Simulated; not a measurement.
# Timings for C3FO: r²SCAN and PBE0

C3FO (SMILES [C-]#CC(=O)F) has 5 atoms, and is taken here with a charge of −1 and with spin multiplicity 3, which need not be its ground state. A run at the PBE0/def2-TZVPD level (191 basis functions) took 2.5 min, on 2 threads of an Arm Neoverse V1. Every run below took under five minutes.

Neighbour distances: C–F 1.46 Å, C–O 1.22 Å, C–C 1.27 to 1.40 Å. Single point, computed with an electronic-structure code. Settings: def2-TZVPD (191 functions); unrestricted. PBE0 took 2.5 min on 2 threads of an Arm Neoverse V1. Result: energy −289.01930 hartree.

Another geometry was used too. Neighbour distances: C–F 1.48 Å, C–O 1.20 Å, C–C 1.25 to 1.37 Å. Single point, run with an electronic-structure code. Settings: def2-SVPD (106 functions); unrestricted; no search from other starts. r²SCAN-D4 took 4.5 s on 2 threads of an Arm Neoverse V1. Result: energy −288.87300 hartree.

The PBE0/def2-TZVPD run was launched with `dft run input.yaml --threads 2 --pin off --max-ram 4350MiB --events-out events.jsonl --progress --plain --runs-dir runs`.

Times are wall-clock times, each measured once on a host shared with other jobs, which makes it rough. The program was a development build of December 2026, and later builds may differ in speed. Unless noted, its times include a search for a lower state from other starts. Results belong to these settings; their convergence is not shown here.
